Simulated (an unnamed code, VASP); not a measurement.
# How long does G₀W₀@PBE take for TlF?

The system is a crystal of composition TlF. A run at the G₀W₀@PBE level (2 atoms, 4×4×4 k mesh) needed 32 s in the unnamed code, on 2 threads of an Arm Neoverse V2.

Cell: 2 atoms, space group Pm-3m, edges of 3.360 Å, angles of 90°, 18.97 Å³ per atom. Single points, computed with the unnamed code. Settings: no spin polarisation.

| Method | Basis | k mesh | Gap (eV) | Pressure (GPa) | Wall time | Hardware | Notes |
| --- | --- | --- | --- | --- | --- | --- | --- |
| PBE | PAW, 420 eV | 6×6×6 | 1.41 | 2.7 | 0.38 s | 2 threads, Arm Neoverse V2 | also forces and stress |
| r²SCAN | PAW, 500 eV | 6×6×6 | 1.72 | 0.0 | 1.1 s | 2 threads, Arm Neoverse V2 | also forces and stress |
| HSE06 | PAW, 420 eV | 4×4×4 | 1.84 | 2.2 | 7.7 s | 4 threads, Arm Neoverse V2 | also forces, stress, bands on a path and fields on a grid |
| HSE06 | PAW, 420 eV | 6×6×6 | 1.81 | 1.8 | 2.2 min | 2 threads, Intel Xeon at 2.5 GHz (Skylake/Cascade Lake) | also forces, stress and bands on a path |
| PBE0 | PAW, 420 eV | 6×6×6 | 2.42 | 1.7 | 2.5 min | 2 threads, Intel Xeon at 2.5 GHz (Skylake/Cascade Lake) | also forces, stress and bands on a path |
| G₀W₀@HSE06 | PAW, 420 eV | 4×4×4 | 3.06 | – | 37 s | 2 threads, Arm Neoverse V2 | 142 empty bands; screening to 140 eV; contour deformation |
| G₀W₀@LDA | PAW, 420 eV | 4×4×4 | 2.51 | – | 9.1 s | 2 threads, Arm Neoverse V2 | 142 empty bands; screening to 140 eV; contour deformation |
| G₀W₀@PBE | PAW, 420 eV | 4×4×4 | 2.68 | – | 32 s | 2 threads, Arm Neoverse V2 | 262 empty bands; screening to 210 eV; contour deformation |

No ratio to PBE is drawn for the higher levels, since the runs differ in hardware or settings. From PBE to HSE06 (6×6×6 mesh) the gap goes from 1.41 to 1.81 eV. The 3.06 eV of G₀W₀@HSE06 is a quasiparticle gap; its starting point has 1.84 eV.

Starting cell: 2 atoms, space group Pm-3m, edges of 3.430 Å, angles of 90°, 20.18 Å³ per atom. Relaxations of cell and atoms, computed with VASP 6.6.1. Settings: a 6×6×6 k mesh; no spin polarisation.

| Method | Basis | Relaxed volume (Å³/atom) | Gap (eV) |
| --- | --- | --- | --- |
| LDA | PAW (F, Tl_d), 600 eV | 17.31 | 0.57 |
| r²SCAN | PAW (F, Tl_d), 660 eV | 18.92 | 1.73 |

Starting cell: 2 atoms, space group Pm-3m, edges of 3.360 Å, angles of 90°, 18.97 Å³ per atom. Relaxation of cell and atoms, run with the unnamed code. Settings: plane waves to 420 eV with PAW; a 6×6×6 k mesh; no spin polarisation. HSE06 took 5.0 min on 2 threads of an Intel Xeon at 2.5 GHz (Skylake/Cascade Lake). Result: relaxed volume 19.80 Å³/atom, gap 2.16 eV.

The G₀W₀@PBE run was launched with `dft run input.yaml --threads 2 --pin off --max-ram 3686MiB --backend cpu --events-out ev --progress --plain --runs-dir out`.

Times are wall-clock times, each measured once on a host shared with other jobs, which makes it rough. The unnamed code was a development build of December 2026, and later builds may differ in speed. Gaps are read on the k mesh, which can miss the band edges. Results belong to these settings; their convergence is not shown here.
